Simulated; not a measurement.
# What BLYP and revPBE0 cost for C11H10

C11H10 has 21 atoms, and is taken here with a charge of +1 and with spin multiplicity 2. A run at the revPBE0/STO-3G level (65 basis functions) finished in 6.5 s, on 4 threads of an AMD EPYC 7R13 (Zen 3).

Neighbour distances: C–C 1.36 to 1.50 Å, C–H 1.08 to 1.09 Å. Single points with forces, computed with an electronic-structure code. Settings: unrestricted.

| Method | Basis | Energy (hartree) | Wall time | Hardware | Notes |
| --- | --- | --- | --- | --- | --- |
| BLYP | 6-31G (119 functions) | −424.64137 | 10 s | 4 threads, AMD EPYC 7R13 (Zen 3) |  |
| SVWN5 | def2-TZVP (401 functions) | −421.30866 | 8.0 s | 1 × NVIDIA H100 + 4 threads, AMD EPYC 7R13 (Zen 3) | scalar-relativistic |

No ratio is drawn from the two times, since the runs differ in hardware and settings. A busy host probably lengthened the runs of BLYP/6-31G and SVWN5/def2-TZVP.

Another geometry was used too. Neighbour distances: C–C 1.26 to 1.38 Å, C–H 1.00 to 1.01 Å. The geometry need not be a minimum. Single point with forces, run with an electronic-structure code. Settings: STO-3G (65 functions); restricted open-shell. revPBE0 took 6.5 s on 4 threads of an AMD EPYC 7R13 (Zen 3). Result: energy −419.32906 hartree.

A busy host probably lengthened the run of revPBE0.

The revPBE0/STO-3G run was launched with `dft run in.yaml --threads 4 --pin off --events-out ev --progress --plain --max-ram 46080MiB --backend cpu`.

Times are wall-clock times, each measured once on a shared host, where other jobs can slow it. Other jobs may have used the GPU too. The program was a development build of December 2026, and later builds may differ in speed. Unless noted, its times include a search for a lower state from other starts. Results belong to these settings; their convergence is not shown here.
